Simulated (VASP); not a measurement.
How long does r²SCAN take for Si3Br?

The system is a crystal of composition Si3Br. A run at the r²SCAN level (8 atoms, 8×6×6 shifted k mesh) took 9.7 min in VASP, with 1 MPI rank on an AMD EPYC (Zen 5). Every run below took under ten minutes.

Cell: 8 atoms, space group Pmmn, edges of 4.513, 6.836 and 6.393 Å, angles of 90°, 24.66 Å³ per atom. Single points with forces, stress and fields on a grid, run with VASP 6.6.1. Settings: no spin polarisation.

Method  Basis                 k mesh         Gap (eV)  Pressure (GPa)  Largest force (eV/Å)  Wall time  Hardware
PBE     PAW (Br, Si), 520 eV  8×6×6          none      0.0             0.007                 5.5 min    1 MPI rank, Intel Xeon
r²SCAN  PAW (Br, Si), 550 eV  8×6×6 shifted  none      −0.9            0.247                 9.7 min    1 MPI rank, AMD EPYC (Zen 5)

No ratio is drawn from the two times, since the runs differ in hardware and settings. The time of r²SCAN includes a first step with PBE, which took 2.1 min.

Each step of the r²SCAN run was launched with:
    mpirun -np 1 vasp_std > vasp.out

Times are wall-clock times, each measured once on a shared host, where other jobs can slow it. Results belong to these settings; their convergence is not shown here.
